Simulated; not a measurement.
What r²SCAN and B3LYP cost for BH3O

BH3O has 5 atoms, and is taken here as neutral and with spin multiplicity 1. A geometry optimisation at the B3LYP/def2-TZVP level (80 basis functions) took 9.6 s, on 2 threads of an Arm Neoverse V2. Every run below took under ten seconds.

Neighbour distances at the start: O–H 0.96 to 0.98 Å, B–H 1.22 Å. No bond of normal length joins BH and H2O, which come within 2.39 Å. Geometry optimisation, computed with an electronic-structure code. Settings: def2-TZVP (80 functions). B3LYP took 9.6 s on 2 threads of an Arm Neoverse V2. Result: energy −101.78289 hartree, dipole 5.61 D.

Neighbour distances at the start: O–H 0.97 to 0.99 Å, B–H 1.25 Å. No bond of normal length joins BH and H2O, which come within 2.39 Å. Geometry optimisation, computed with an electronic-structure code. Settings: def2-SVP (43 functions). r²SCAN took 8.0 s on 1 thread of an Intel Xeon 6975P-C (Granite Rapids). Result: energy −101.58500 hartree, dipole 6.09 D.

The B3LYP/def2-TZVP run was launched with:
    dft run input.yaml --threads 2 --pin off --max-ram 3072MiB --backend cpu --events-out ev --progress --plain --runs-dir out

Times are wall-clock times, each measured once on a shared host, where other jobs can slow it. The program was a development build of December 2026, and later builds may differ in speed. Unless noted, its times include a search for a lower state from other starts. Results belong to these settings; their convergence is not shown here.
